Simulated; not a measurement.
B3As4 at 2 levels of theory: results, times and hardware

The system is a crystal of composition B3As4. A run at the r²SCAN level (7 atoms, 10×10×4 k mesh) took 4.9 min, on 1 thread of an Intel Xeon Platinum 8375C (Ice Lake).

Cell: 7 atoms, space group Cm, edges of 3.417, 3.417 and 10.911 Å, angles of 100.4°, 100.4° and 59.1°, 15.27 Å³ per atom. Single points with forces, stress, bands on a path, DOS, Bader charges, populations and fields on a grid, computed with an electronic-structure code. Settings: a 10×10×4 k mesh; no spin polarisation. Each one ran with 1 thread of an Intel Xeon Platinum 8375C (Ice Lake).

Method  Basis        Gap (eV)  Pressure (GPa)  Largest force (eV/Å)  Wall time
PBE     PAW, 420 eV  none      0.0             0.005                 3.3 min
r²SCAN  PAW, 500 eV  none      −1.9            0.152                 4.9 min

No cost ratio is given, since the runs differ in settings.

The r²SCAN run was launched with:
    dft run input.yaml --threads 1 --pin off --max-ram 2560MiB --backend cpu --events-out ev --progress --plain --runs-dir out

Times are wall-clock times, each measured once on a shared host, where other jobs can slow it. The program was a development build of December 2026, and later builds may differ in speed. Results belong to these settings; their convergence is not shown here.
